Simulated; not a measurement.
# How long does PBE0 take for C4H6GeOSe?

C4H6GeOSe (SMILES CC1=C[C](=O)[GeH2][Se]1) has 13 atoms, and is taken here as neutral and with spin multiplicity 3, which need not be its ground state. A run at the PBE0/def2-SVPD level (230 basis functions) took 30 s, on 4 threads of an Arm Neoverse V2.

Neighbour distances include: Ge–Se 2.39 Å, C–Se 1.94 Å, Ge–C 2.03 Å, C–O 1.21 Å. Single point, computed with an electronic-structure code. Settings: def2-SVPD (230 functions); unrestricted. PBE0 took 30 s on 4 threads of an Arm Neoverse V2. Result: energy −4708.21048 hartree.

Another geometry was used too. Neighbour distances include: Ge–Se 2.35 Å, C–Se 1.90 Å, Ge–C 2.05 Å, C–O 1.21 Å. Single point, run with an electronic-structure code. Settings: def2-SVP (164 functions); unrestricted; no search from other starts. r²SCAN-D4 took 7.8 s on 4 threads of an Arm Neoverse V2. Result: energy −4708.86748 hartree.

The PBE0/def2-SVPD run was launched with `dft run input.yaml --threads 4 --pin off --max-ram 7830MiB --events-out events.jsonl --progress --plain --runs-dir runs`.

Times are wall-clock times, each measured once on a shared host, where other jobs can slow it. The program was a development build of December 2026, and later builds may differ in speed. Unless noted, its times include a search for a lower state from other starts. Results belong to these settings; their convergence is not shown here.
